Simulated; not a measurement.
# Timings for Y3: PBE, RPA@PBE and more

Y3 has 3 atoms, and is taken here with a charge of −1 and with spin multiplicity 5, which need not be its ground state. A run at the RPA@PBE/def2-TZVPD level (120 basis functions) needed 6.0 s, on 4 threads of an Arm Neoverse V2, building on an earlier run.

Neighbour distances: Y–Y 3.22 Å. Single points, computed with an electronic-structure code. Settings: unrestricted; no search from other starts. Each run used 4 threads of an Arm Neoverse V2.

| Method | Basis | Energy (hartree) | Correlation energy (hartree) | Wall time | Notes |
| --- | --- | --- | --- | --- | --- |
| BLYP-D4 | def2-TZVPD (120 functions) | −114.72574 | – | 9.5 s | core potential; started from an earlier run |
| PBE-D4 | def2-TZVPD (120 functions) | −114.84862 | – | 9.0 s | core potential; started from an earlier run |
| r²SCAN-D4 | def2-TZVPD (120 functions) | −114.86399 | – | 21 s | core potential; started from an earlier run |
| HF | STO-3G (81 functions) | −9892.13645 | – | 2.0 s |  |
| HSE06-D4 | def2-TZVPD (120 functions) | −114.78844 | – | 10 s | core potential; started from an earlier run |
| ωB97M-V | def2-TZVPD (120 functions) | −114.55300 | – | 92 s | core potential; started from an earlier run |
| ωB97X-V | def2-TZVPD (120 functions) | −114.68578 | – | 48 s | core potential; started from an earlier run |
| RPA@PBE | def2-TZVPD (120 functions) | −114.55244 | −1.09671 | 6.0 s | no frozen orbitals; core potential; started from an earlier run |

No ratio to PBE-D4/def2-TZVPD is drawn for the higher levels, because of a start from an earlier run. The highest filled level lies above zero in at least one run, where the extra charge is then held only by the finite basis. ⟨S²⟩ of the unrestricted determinant reaches 8.12, against 6.00 for a pure spin state.

The RPA@PBE/def2-TZVPD run was launched with `dft run in.yaml --threads 4 --pin off --events-out ev --progress --plain --max-ram 3916MiB`.

Times are wall-clock times, each measured once on a host shared with other jobs, which makes it rough. The times of the program are those of a development build of December 2026. Results belong to these settings; their convergence is not shown here.
